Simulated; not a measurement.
# The cost of calculations on BaPdGe3

The system is a crystal of composition BaPdGe3. A relaxation of cell and atoms at the r²SCAN level (5 atoms, 12×12×12 k mesh) finished in 12 min, on 1 thread of an Arm Neoverse V1.

Starting cell: 5 atoms, space group I4mm, edges of 6.120 Å, angles of 135.9°, 135.9° and 64.2°, 21.92 Å³ per atom. Relaxations of cell and atoms, run with an electronic-structure code. Settings: a 12×12×12 k mesh; no spin polarisation. Hardware for each run: 1 thread of an Arm Neoverse V1.

| Method | Basis | Relaxed volume (Å³/atom) | Gap (eV) | Wall time |
| --- | --- | --- | --- | --- |
| PBE | PAW, 420 eV | 22.27 | none | 5.6 min |
| r²SCAN | PAW, 500 eV | 21.80 | none | 12 min |

No ratio is drawn from the two times, since the runs differ in settings.

The r²SCAN run was launched with `dft run input.yaml --threads 1 --pin off --max-ram 2560MiB --backend cpu --events-out ev --progress --plain --runs-dir out`.

Each time is the wall time of a single run on a shared host, where other jobs can slow it. The program was a development build of December 2026, and later builds may differ in speed. Results belong to these settings; their convergence is not shown here.
